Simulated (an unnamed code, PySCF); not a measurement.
How long does PBE0 take for C4H3N3S?

C4H3N3S (SMILES Cc1nnsc1C#N) has 11 atoms, and is taken here as neutral and with spin multiplicity 1. An NMR calculation at the PBE0/pcSseg-1 level (158 basis functions) needed 14 s in PySCF, on 1 thread of an AMD EPYC 7B13 (Zen 3).

Neighbour distances include: N–S 1.65 Å, C–S 1.72 Å, N–N 1.26 Å, C–N 1.15 to 1.34 Å. Single points, computed with the unnamed code. Hardware for each run: 4 threads of an Arm Neoverse V1.

Method     Basis                     Energy (hartree)  Notes
r²SCAN-D4  def2-SVP (131 functions)  −716.05379        no search from other starts
HF         STO-3G (47 functions)     −705.69899

Neighbour distances include: N–S 1.65 Å, C–S 1.72 Å, N–N 1.26 Å, C–N 1.15 to 1.34 Å. NMR calculation, computed with PySCF 2.14.0 (with in-house routines). Settings: pcSseg-1 (158 functions); density fitting; continuum solvent, benzene. PBE0 took 14 s on 1 thread of an AMD EPYC 7B13 (Zen 3). Result: mean C shielding 78.8 ppm, mean H shielding 28.42 ppm, HOMO–LUMO gap 5.40 eV.

The r²SCAN-D4/def2-SVP run was launched with:
    dft run input.yaml --threads 4 --pin off --max-ram 7830MiB --events-out events.jsonl --progress --plain --runs-dir runs

Times are wall-clock times, each measured once on a shared host, where other jobs can slow it. The unnamed code was a development build of December 2026. Results belong to these settings; their convergence is not shown here.
